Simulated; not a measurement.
What HF and r²SCAN cost for BGe2H4Cl

BGe2H4Cl (SMILES [BH2][Ge][GeH2][Cl]) has 8 atoms, and is taken here as neutral and with spin multiplicity 1. A run at the r²SCAN-D4/def2-SVP level (116 basis functions) needed 2.1 s, on 2 threads of an Arm Neoverse V2.

Neighbour distances include: Ge–Ge 2.52 Å, Ge–Cl 2.14 Å, B–Ge 2.00 Å, Ge–H 1.55 to 1.56 Å. Single points, computed with an electronic-structure code. Each run used 2 threads of an Arm Neoverse V2.

Method     Basis                     Energy (hartree)  Wall time  Notes
r²SCAN-D4  def2-SVP (116 functions)  −4640.69773       2.1 s      no search from other starts
HF         STO-3G (54 functions)     −4584.79246       0.30 s

No cost ratio is given, since the runs differ in settings.

The r²SCAN-D4/def2-SVP run was launched with:
    dft run input.yaml --threads 2 --pin off --max-ram 4350MiB --events-out events.jsonl --progress --plain --runs-dir runs

Each time is the wall time of a single run on a host shared with other jobs, which makes it rough. The times of the program are those of a development build of December 2026. Unless noted, its times include a search for a lower state from other starts. Results belong to these settings; their convergence is not shown here.
